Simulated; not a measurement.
# How long does r²SCAN take for B2Si2NH9?

B2Si2NH9 (SMILES B[SiH2]N[SiH2]B) has 14 atoms, and is taken here as neutral and with spin multiplicity 1. A run at the r²SCAN-D4/def2-SVP level (123 basis functions) took 3.3 s, on 2 threads of an Arm Neoverse V2.

Neighbour distances include: Si–N 1.71 to 1.78 Å, B–Si 1.95 to 1.97 Å, Si–H 1.48 to 1.57 Å, N–H 1.01 Å. Single points, run with an electronic-structure code. Each run used 2 threads of an Arm Neoverse V2.

| Method | Basis | Energy (hartree) | HOMO–LUMO gap (eV) | Wall time | Notes |
| --- | --- | --- | --- | --- | --- |
| r²SCAN-D4 | def2-SVP (123 functions) | −688.40852 | 2.32 | 3.3 s | no search from other starts |
| HF | STO-3G (42 functions) | −678.89681 | – | 0.20 s |  |

No ratio is drawn from the two times, since the runs differ in settings.

The r²SCAN-D4/def2-SVP run was launched with `dft run input.yaml --threads 2 --pin off --max-ram 5220MiB --events-out events.jsonl --progress --plain --runs-dir runs`.

Times are wall-clock times, each measured once on a shared host, where other jobs can slow it. The times of the program are those of a development build of December 2026. Unless noted, its times include a search for a lower state from other starts. The results hold for the settings shown, and need not be converged.
